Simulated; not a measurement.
# TaB31N32 at 2 levels of theory: results, times and hardware

The system is a supercell of composition TaB31N32 with a charge of +1 per cell. A run at the HSE06 level (64 atoms, 1×1×1 shifted k mesh) needed 1.8 min, on 7 threads of an Arm Neoverse V2. Every run below took under five minutes.

Cell: 64 atoms, edges of 7.212 Å, angles of 90°, 5.86 Å³ per atom. Single points with forces, populations and analysis of states, run with an electronic-structure code. Settings: a 1×1×1 shifted k mesh; spin-polarised; symmetry off. Each run used 7 threads of an Arm Neoverse V2.
- r²SCAN (plane waves to 500 eV with PAW): 30 s; gap 0.56 eV, largest force 0.203 eV/Å, net moment 1.00 μB
- HSE06 (plane waves to 420 eV with PAW): 1.8 min; gap 1.68 eV, largest force 0.184 eV/Å, net moment 1.00 μB

No ratio is drawn from the two times, since the runs differ in settings.

The HSE06 run was launched with `dft run in.yaml --threads 7 --pin off --max-ram 13300MiB --runs-dir r --events-out ev --progress --plain`.

Times are wall-clock times, each measured once on a host shared with other jobs, which makes it rough. The times of the program are those of a development build of December 2026. With spin, its times can include a search for a lower state. Gaps lie between the cell's highest filled and lowest empty level on the k mesh. The 1×1×1 mesh is coarse, and a denser one would cost more. Results belong to these settings; their convergence is not shown here.
